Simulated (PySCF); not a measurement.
# C3H8N2OSi: results and run times by method

C3H8N2OSi (SMILES CCO[SiH](N)C#N) has 15 atoms, and is taken here as neutral and with spin multiplicity 1. An NMR calculation at the PBE0/pcSseg-1 level (166 basis functions) needed 53 s in PySCF, on 1 thread of an Intel Xeon at 2.5 GHz.

Neighbour distances include: Si–O 1.61 Å, Si–N 1.72 Å, Si–C 1.87 Å, C–O 1.40 Å. NMR calculations with field gradients, run with PySCF 2.14.0 (with in-house routines). Settings: pcSseg-1 (166 functions); density fitting.
- OPBE: 28 s on 1 thread of an AMD EPYC 9B45 (Zen 5); mean C shielding 120.3 ppm, mean H shielding 29.29 ppm, HOMO–LUMO gap 5.71 eV
- PBE0: 53 s on 1 thread of an Intel Xeon at 2.5 GHz; mean C shielding 117.0 ppm, mean H shielding 29.36 ppm, HOMO–LUMO gap 8.07 eV

No ratio is drawn from the two times, since the runs differ in hardware and settings.

Times are wall-clock times, each measured once on a host shared with other jobs, which makes it rough. Results belong to these settings; their convergence is not shown here.
